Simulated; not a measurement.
# C6H3N3: results and run times by method

C6H3N3 (SMILES N#Cc1cccn1C#N) has 12 atoms, and is taken here as neutral and with spin multiplicity 1. A run at the CCSD(T)/def2-SVP level (141 basis functions) needed 34 s, on 2 threads of an Intel Xeon Platinum 8488C (Sapphire Rapids).

Neighbour distances: C–N 1.16 to 1.41 Å, C–C 1.37 to 1.43 Å, C–H 1.09 Å. Single points, computed with an electronic-structure code. Each one ran with 2 threads of an Intel Xeon Platinum 8488C (Sapphire Rapids).

| Method | Basis | Energy (hartree) | Correlation energy (hartree) | Wall time | Notes |
| --- | --- | --- | --- | --- | --- |
| MP2 | def2-TZVPP (321 functions) | −393.87893 | −1.49251 | 12 s | 9 frozen orbitals |
| CCSD(T) | def2-SVP (141 functions) | −393.25723 | −1.31332 | 34 s | 9 frozen orbitals |

No ratio is drawn from the two times, since the runs differ in settings.

Another geometry was used too. Neighbour distances: C–N 1.14 to 1.39 Å, C–C 1.36 to 1.41 Å, C–H 1.07 Å. Single point, run with an electronic-structure code. Settings: def2-SVP (141 functions); no search from other starts. r²SCAN-D4 took 1.9 s on 2 threads of an Intel Xeon Platinum 8488C (Sapphire Rapids). Result: energy −394.11474 hartree, HOMO–LUMO gap 4.22 eV.

The CCSD(T)/def2-SVP run was launched with `dft run input.yaml --threads 2 --pin off --max-ram 5220MiB --events-out events.jsonl --progress --plain --runs-dir runs`.

Each time is the wall time of a single run on a shared host, where other jobs can slow it. The times of the program are those of a development build of December 2026. Unless noted, its times include a search for a lower state from other starts. Results belong to these settings; their convergence is not shown here.
